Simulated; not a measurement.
# The cost of calculations on CH5ClGeSi

CH5ClGeSi (SMILES [CH2]1[SiH2][Cl+][GeH-]1) has 9 atoms, and is taken here as neutral and with spin multiplicity 1. A run at the r²SCAN-D4/def2-SVP level (107 basis functions) needed 1.1 s, on 2 threads of an Intel Xeon 6975P-C (Granite Rapids). Every run below took under ten seconds.

Neighbour distances include: Ge–Cl 2.57 Å, Ge–C 2.11 Å, Si–Cl 2.13 Å, Si–C 1.87 Å. Single points, run with an electronic-structure code. Each run used 2 threads of an Intel Xeon 6975P-C (Granite Rapids).

| Method | Basis | Energy (hartree) | HOMO–LUMO gap (eV) | Wall time | Notes |
| --- | --- | --- | --- | --- | --- |
| r²SCAN-D4 | def2-SVP (107 functions) | −2867.21074 | 3.47 | 1.1 s | no search from other starts |
| HF | STO-3G (46 functions) | −2832.26435 | – | 0.28 s |  |

No ratio is drawn from the two times, since the runs differ in settings.

The r²SCAN-D4/def2-SVP run was launched with `dft run input.yaml --threads 2 --pin off --max-ram 4350MiB --events-out events.jsonl --progress --plain --runs-dir runs`.

Each time is the wall time of a single run on a host shared with other jobs, which makes it rough. The program was a development build of December 2026, and later builds may differ in speed. Unless noted, its times include a search for a lower state from other starts. The results hold for the settings shown, and need not be converged.
